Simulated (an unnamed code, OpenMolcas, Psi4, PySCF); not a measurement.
# How long does CCSD(T) take for C2H5NO?

C2H5NO has 9 atoms, and is taken here with a charge of +1 and with spin multiplicity 2. A run at the CCSD(T)/def2-SVP level (81 basis functions) took 70 s in the unnamed code, on 1 thread of an Arm Neoverse V1.

Neighbour distances include: N–O 1.39 Å, C–N 1.27 Å, C–C 1.48 Å, O–H 0.96 Å. Single points, run with the unnamed code. Settings: def2-SVP (81 functions); unrestricted. Hardware for each run: 1 thread of an Arm Neoverse V1.

| Method | Energy (hartree) | Correlation energy (hartree) | Wall time | Notes |
| --- | --- | --- | --- | --- |
| BLYP | −208.56355 | – | 9.9 s |  |
| PBE | −208.38212 | – | 9.3 s |  |
| r²SCAN | −208.50376 | – | 21 s |  |
| HF | −207.39702 | – | 6.9 s |  |
| B3LYP | −208.62208 | – | 14 s |  |
| HSE06 | −208.37198 | – | 17 s |  |
| ωB97M-V | −208.52702 | – | 2.3 min |  |
| PBE-QIDH | −208.28452 | – | 15 s | 4 frozen orbitals |
| MP2 | −207.99031 | −0.59329 | 6.3 s | 4 frozen orbitals |
| RPA@PBE | −208.33139 | −0.98009 | 24 s | 4 frozen orbitals |
| CCSD(T) | −208.05477 | −0.65775 | 70 s | 4 frozen orbitals |

No ratio to PBE is drawn for the higher levels, because of different settings or searches for a lower state. MP2 gives 90 % of the correlation energy of CCSD(T).

The geometry is the same as above. Single points, computed with Psi4 1.11. Settings: def2-SVP (81 functions); unrestricted.

| Method | Energy (hartree) | Correlation energy (hartree) | Hardware | Notes |
| --- | --- | --- | --- | --- |
| SVWN5 | −206.90533 | – | 1 thread, Intel Xeon 6975P-C (Granite Rapids) |  |
| r²SCAN | −208.50376 | – | 1 thread, Intel Xeon 6975P-C (Granite Rapids) |  |
| HF | −207.38617 | – | 1 thread, AMD EPYC 9R45 (Zen 5) |  |
| ωB97M-V | −208.52702 | – | 1 thread, Intel Xeon 6975P-C (Granite Rapids) |  |
| B2PLYP | −208.40641 | – | 1 thread, Intel Xeon 6975P-C (Granite Rapids) | 4 frozen orbitals; density fitting for correlation |
| MP2 | −207.96656 | −0.58040 | 1 thread, AMD EPYC 9R45 (Zen 5) | 4 frozen orbitals |
| MP3 | −207.99921 | −0.61305 | 1 thread, Intel Xeon Platinum 8259CL (Cascade Lake) | 4 frozen orbitals |
| CCSD(T) | −208.03761 | −0.65144 | 1 thread, Intel Xeon 6975P-C (Granite Rapids) | 4 frozen orbitals |

MP2 gives 89 % of the correlation energy of CCSD(T).

The geometry is the same as above. Single points, run with PySCF 2.14.0. Settings: unrestricted.

| Method | Basis | Energy (hartree) | Correlation energy (hartree) | Hardware | Notes |
| --- | --- | --- | --- | --- | --- |
| PBE | def2-SVP (81 functions) | −208.38212 | – | 1 thread, Arm Neoverse V1 |  |
| r²SCAN | def2-SVP (81 functions) | −208.50376 | – | 1 thread, Arm Neoverse V1 |  |
| PBE0 | def2-SVP (81 functions) | −208.38219 | – | 1 thread, Arm Neoverse V1 |  |
| B2PLYP | def2-SVP (81 functions) | −208.40647 | – | 1 thread, Arm Neoverse V2 | 4 frozen orbitals |
| MP2 | cc-pVDZ (81 functions) | −208.17332 | −0.59322 | 1 thread, Arm Neoverse V2 | 4 frozen orbitals |
| CCSD(T) | def2-SVP (81 functions) | −208.05477 | −0.65775 | 1 thread, Arm Neoverse V1 | 4 frozen orbitals |

The geometry is the same as above. Single points, run with OpenMolcas 26.06. Settings: def2-SVP (81 functions). Each run used 1 thread of an Intel Xeon Platinum 8259CL (Cascade Lake).

| Method | Energy (hartree) | Notes |
| --- | --- | --- |
| PBE | −208.38212 | unrestricted |
| r²SCAN | −208.50375 | unrestricted |
| HF | −207.39702 | unrestricted |
| B3LYP | −208.62208 | unrestricted |
| CCSD(T) | −208.05500 | 4 frozen orbitals; restricted open-shell |

The CCSD(T)/def2-SVP (unnamed code) run was launched with `dft run in.yaml --threads 1 --pin off --max-ram 3480MiB --events-out events.jsonl --progress --plain --runs-dir runs`.

Each time is the wall time of a single run on a shared host, where other jobs can slow it. The times of the unnamed code are those of a development build of December 2026. Unless noted, its times include a search for a lower state from other starts. Results belong to these settings; their convergence is not shown here.
